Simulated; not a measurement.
# Timings for CH3Te: PBE, CCSD(T) and more

CH3Te (SMILES [CH2-][TeH]) has 5 atoms, and is taken here with a charge of −1 and with spin multiplicity 1. A run at the CCSD(T)/def2-TZVPPD level (147 basis functions) took 1.8 min, on 2 threads of an Intel Xeon Platinum 8488C (Sapphire Rapids).

Neighbour distances: C–Te 2.21 Å, Te–H 1.58 Å, C–H 1.04 to 1.08 Å. The geometry need not be a minimum. Single points with forces, run with an electronic-structure code. Settings: def2-TZVPPD (147 functions); core potential. Each one ran with 2 threads of an Intel Xeon Platinum 8488C (Sapphire Rapids).
- PBE-D4: 1.4 s; energy −307.83213 hartree
- r²SCAN-D4: 2.0 s; energy −307.96931 hartree
- PBE0-D4: 2.6 s; energy −307.85177 hartree, HOMO–LUMO gap 2.68 eV
- ωB97M-V: 6.0 s; energy −307.83307 hartree
- CCSD(T) (5 frozen orbitals): 1.8 min; energy −307.22458 hartree, correlation energy −0.68173 hartree

With matching settings and hardware, r²SCAN-D4 took about 1.4 times as long as PBE-D4, ωB97M-V about 4.3 times and CCSD(T) about 78 times. The highest filled level lies above zero in at least one run, where the extra charge is then held only by the finite basis.

The CCSD(T) run was launched with `dft run in.yaml --threads 2 --pin off --events-out ev --progress --plain --max-ram 3481MiB`.

Times are wall-clock times, each measured once on a shared host, where other jobs can slow it. The times of the program are those of a development build of December 2026. Unless noted, its times include a search for a lower state from other starts. The results hold for the settings shown, and need not be converged.
